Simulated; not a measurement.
# Timings for CH2AlClF: PBE, CCSD(T) and more

CH2AlClF has 6 atoms, and is taken here with a charge of +1 and with spin multiplicity 1. A run at the CCSD(T)/def2-TZVPP level (174 basis functions) needed 28 s, on 2 threads of an Intel Xeon Platinum 8488C (Sapphire Rapids). Every run below took under a minute.

Neighbour distances include: Al–Cl 2.41 Å, Al–C 2.01 Å, C–F 1.25 Å, Cl–H 1.30 Å. Single points, computed with an electronic-structure code. Settings: def2-TZVPP (174 functions). Each one ran with 2 threads of an Intel Xeon Platinum 8488C (Sapphire Rapids).
- PBE-D4: 1.6 s; energy −840.97744 hartree
- r²SCAN-D4: 2.7 s; energy −841.31410 hartree
- B3LYP-D4: 1.9 s; energy −841.48318 hartree
- PBE0-D4: 1.8 s; energy −841.02781 hartree, HOMO–LUMO gap 2.85 eV
- ωB97M-V: 5.5 s; energy −841.35889 hartree
- CCSD(T) (12 frozen orbitals): 28 s; energy −840.28003 hartree, correlation energy −0.71447 hartree

At the same numerical settings on the same kind of machine, r²SCAN-D4 took about 1.7 times as long as PBE-D4, ωB97M-V about 3.4 times and CCSD(T) about 17 times.

The CCSD(T) run was launched with `dft run in.yaml --threads 2 --pin off --events-out ev --progress --plain --max-ram 4352MiB`.

Times are wall-clock times, each measured once on a host shared with other jobs, which makes it rough. The program was a development build of December 2026, and later builds may differ in speed. Unless noted, its times include a search for a lower state from other starts. Results belong to these settings; their convergence is not shown here.
